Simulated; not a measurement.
# CH5Cl2InO at 2 levels of theory: results, times and hardware

CH5Cl2InO has 10 atoms, and is taken here as neutral and with spin multiplicity 1. A geometry optimisation at the B3LYP/def2-SVP level (115 basis functions) finished in 91 s, on 2 threads of an AMD EPYC 7B13 (Zen 3). Every run below took under five minutes.

Neighbour distances at the start: In–Cl 2.34 to 2.35 Å, In–O 2.05 Å, O–H 0.97 Å, C–H 1.09 to 1.10 Å. No bond of normal length joins InHOCl2 and CH4, which come within 2.28 Å. Geometry optimisation, run with an electronic-structure code. Settings: def2-SVP (115 functions); core potential. B3LYP took 91 s on 2 threads of an AMD EPYC 7B13 (Zen 3). Result: energy −1226.69920 hartree, dipole 1.89 D.

Neighbour distances at the start: In–Cl 2.32 to 2.33 Å, In–O 2.04 Å, O–H 0.97 Å, C–H 1.09 to 1.10 Å. No bond of normal length joins InHOCl2 and CH4, which come within 2.28 Å. Geometry optimisation, computed with an electronic-structure code. Settings: def2-SVP (115 functions); core potential. CAM-B3LYP took 47 s on 4 threads of an Arm Neoverse N1. Result: energy −1226.55254 hartree, dipole 2.00 D.

The B3LYP run was launched with `dft run input.yaml --threads 2 --pin off --max-ram 3072MiB --backend cpu --events-out ev --progress --plain --runs-dir out`.

Each time is the wall time of a single run on a host shared with other jobs, which makes it rough. The times of the program are those of a development build of December 2026. Unless noted, its times include a search for a lower state from other starts. The results hold for the settings shown, and need not be converged.
